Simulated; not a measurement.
The cost of calculations on SnPH4SF

SnPH4SF (SMILES [F][SnH2][PH]S) has 8 atoms, and is taken here as neutral and with spin multiplicity 3, which need not be its ground state. A run at the B2PLYP/def2-mTZVPP level (134 basis functions) needed 9.0 s, on 4 threads of an AMD EPYC 9R45 (Zen 5). Every run below took under ten seconds.

Neighbour distances include: Sn–P 2.50 Å, Sn–F 1.93 Å, P–S 2.12 Å, Sn–H 1.70 to 1.71 Å. Single points, computed with an electronic-structure code. Settings: core potential. Each one ran with 4 threads of an AMD EPYC 9R45 (Zen 5).

Method   Basis                        Energy (hartree)  Dipole (D)  Wall time  Notes
r²SCANh  def2-TZVPP (221 functions)   −1056.00572       –           2.6 s      restricted open-shell; no search from other starts
ωB97     def2-SVP (96 functions)      −1055.63062       2.32        4.9 s      unrestricted; also forces
B2PLYP   def2-mTZVPP (134 functions)  −1055.41591       –           9.0 s      15 frozen orbitals; unrestricted

No ratio to r²SCANh/def2-TZVPP is drawn for B2PLYP/def2-mTZVPP, since the runs differ in settings.

The B2PLYP/def2-mTZVPP run was launched with:
    dft run in.yaml --threads 4 --pin off --events-out ev --progress --plain --max-ram 10444MiB

Times are wall-clock times, each measured once on a shared host, where other jobs can slow it. The times of the program are those of a development build of December 2026. Unless noted, its times include a search for a lower state from other starts. Results belong to these settings; their convergence is not shown here.
